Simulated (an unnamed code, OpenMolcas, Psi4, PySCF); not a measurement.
How long does full CI take for I2?

I2 (SMILES II) has 2 atoms, and is taken here as neutral and with spin multiplicity 3, which need not be its ground state. A run at the full CI/STO-3G level (54 basis functions) took 2.1 s in the unnamed code, on 1 thread of an AMD EPYC 9R14 (Zen 4).

Neighbour distances: I–I 2.66 Å. Single points, run with the unnamed code. Settings: unrestricted.

Method    Basis                       Energy (hartree)  Correlation energy (hartree)  Wall time  Hardware                         Notes
SVWN5     def2-TZVPP (100 functions)  −594.55621        –                             7.8 s      1 thread, Arm Neoverse V1        core potential
revPBE    def2-TZVPP (100 functions)  −595.45652        –                             14 s       1 thread, Arm Neoverse V1        core potential
r²SCAN    def2-TZVPP (100 functions)  −595.60251        –                             28 s       1 thread, Arm Neoverse V1        core potential
HF        def2-TZVPP (100 functions)  −593.26957        –                             17 s       1 thread, Arm Neoverse V1        core potential
B3LYP     def2-TZVPP (100 functions)  −595.55926        –                             17 s       1 thread, Arm Neoverse V1        core potential
HSE06     def2-TZVPP (100 functions)  −595.39252        –                             17 s       1 thread, Arm Neoverse V1        core potential
ωB97M-V   def2-TZVPP (100 functions)  −595.32412        –                             81 s       1 thread, Arm Neoverse V1        core potential
PBE-QIDH  def2-TZVPP (100 functions)  −595.08087        –                             17 s       1 thread, Arm Neoverse V1        8 frozen orbitals; core potential
MP2       def2-TZVPP (100 functions)  −594.24879        −0.97922                      18 s       1 thread, Arm Neoverse V1        8 frozen orbitals; core potential
RPA@PBE   def2-TZVPP (100 functions)  −594.47136        −1.22388                      23 s       1 thread, Arm Neoverse V1        8 frozen orbitals; core potential
CCSD(T)   def2-TZVPP (100 functions)  −594.21596        −0.94639                      60 s       1 thread, Arm Neoverse V1        8 frozen orbitals; core potential
full CI   STO-3G (54 functions)       −13701.30457      –                             2.1 s      1 thread, AMD EPYC 9R14 (Zen 4)  36 frozen orbitals

No ratio to SVWN5/def2-TZVPP is drawn for the higher levels, because of different hardware or settings or searches for a lower state. MP2/def2-TZVPP gives 103 % of the correlation energy of CCSD(T)/def2-TZVPP.

The geometry is the same as above. Single points, run with Psi4 1.11. Settings: def2-TZVPP (100 functions); unrestricted; core potential. Hardware for each run: 1 thread of an Intel Xeon at 2.5 GHz (Skylake/Cascade Lake).

Method   Energy (hartree)  Correlation energy (hartree)  Notes
PBE      −595.34998        –
TPSS     −595.14978        –
HF       −593.26932        –                             also forces
ωB97M-V  −595.32408        –
B2PLYP   −595.02967        –                             8 frozen orbitals; density fitting for correlation
MP2      −594.25232        −0.98300                      8 frozen orbitals
MP3      −594.17919        −0.90988                      8 frozen orbitals

The geometry is the same as above. Single points, run with PySCF 2.14.0. Settings: def2-TZVPP (100 functions); unrestricted; core potential. Each run used 1 thread of an Arm Neoverse V1.

Method  Energy (hartree)  Notes
PBE     −595.34998
r²SCAN  −595.60251
PBE0    −595.39508
B2PLYP  −595.02965        8 frozen orbitals

The geometry is the same as above. Single points, run with OpenMolcas 26.06. Settings: def2-TZVPP (100 functions); unrestricted; core potential. Hardware for each run: 1 thread of an Arm Neoverse V1.

Method  Energy (hartree)
PBE     −595.34997
r²SCAN  −595.60249
HF      −593.26932
B3LYP   −595.55925

The full CI/STO-3G run was launched with:
    dft run input.yaml --threads 1 --pin off --max-ram 3480MiB --events-out events.jsonl --progress --plain --runs-dir runs

Each time is the wall time of a single run on a host shared with other jobs, which makes it rough. The times of the unnamed code are those of a development build of December 2026. Unless noted, its times include a search for a lower state from other starts. Results belong to these settings; their convergence is not shown here.
